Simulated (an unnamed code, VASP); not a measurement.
# The cost of calculations on SrSiH6

The system is a crystal of composition SrSiH6. A relaxation of cell and atoms at the r²SCAN+rVV10 level (8 atoms, 8×6×6 k mesh) took 76 min in VASP, with 1 MPI rank on an Intel Xeon Platinum 8259CL (Cascade Lake).

Starting cell: 8 atoms, space group Amm2, edges of 3.190, 4.742 and 4.742 Å, angles of 75.6°, 90° and 90°, 8.69 Å³ per atom. Relaxation of cell and atoms, run with VASP 6.6.1. Settings: plane waves to 600 eV with PAW (H, Si, Sr_sv); an 8×6×6 k mesh; no spin polarisation. r²SCAN+rVV10 took 76 min with 1 MPI rank on an Intel Xeon Platinum 8259CL (Cascade Lake). Result: relaxed volume 9.08 Å³/atom, no gap.

The time of r²SCAN+rVV10 includes a first step with PBE, which took 2.0 min.

Starting cell: 8 atoms, space group Amm2, edges of 4.272, 5.464 and 5.464 Å, angles of 63.3°, 90° and 90°, 14.24 Å³ per atom. Relaxation of cell and atoms, computed with the unnamed code. Settings: plane waves to 420 eV with PAW; a 6×4×4 k mesh; no spin polarisation; PBEsol. Result: relaxed volume 8.69 Å³/atom, no gap.

Each step of the r²SCAN+rVV10 run was launched with `mpirun -np 1 vasp_std > vasp.out`.

Each time is the wall time of a single run on a host shared with other jobs, which makes it rough. Results belong to these settings; their convergence is not shown here.
